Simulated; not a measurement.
# How long does HSE06 take for W31GeSe64?

The system is a supercell of composition W31GeSe64 with a charge of +1 per cell. A run at the HSE06 level (96 atoms, 1×1×1 shifted k mesh) took 5.6 min, on one NVIDIA H100 GPU and 5 threads of an AMD EPYC 7R13 (Zen 3), building on an earlier run. Every run below took under ten minutes.

Cell: 96 atoms, edges of 13.000, 13.000 and 12.826 Å, angles of 90°, 90° and 120°, 19.55 Å³ per atom. Single points with forces, run with an electronic-structure code. Settings: spin-polarised; total moment held. Each run used one NVIDIA H100 GPU and 5 threads of an AMD EPYC 7R13 (Zen 3).
- PBE (plane waves to 420 eV with PAW (an earlier set); 2×2×2 shifted mesh; started from an earlier run; also populations, field gradients and analysis of states): 97 s; gap 0.09 eV, largest force 0.222 eV/Å, net moment 1.00 μB
- r²SCAN (plane waves to 500 eV with PAW (an earlier set); 1×1×1 shifted mesh): 44 s; gap 0.31 eV, largest force 0.404 eV/Å, net moment 1.00 μB
- HSE06 (plane waves to 420 eV with PAW (an earlier set); 1×1×1 shifted mesh; started from an earlier run; also populations, field gradients and analysis of states): 5.6 min; largest force 0.589 eV/Å

No ratio to PBE is drawn for r²SCAN or HSE06, since the runs differ in settings. At one k point in this cell, the results of HSE06 may be off. A busy host probably lengthened the run of r²SCAN.

Times are wall-clock times, each measured once on a shared host, where other jobs can slow it. Other jobs may have used the GPU too. The times of the program are those of a development build of December 2026. With spin, its times can include a search for a lower state. Gaps lie between the cell's highest filled and lowest empty level on the k mesh. Results belong to these settings; their convergence is not shown here.
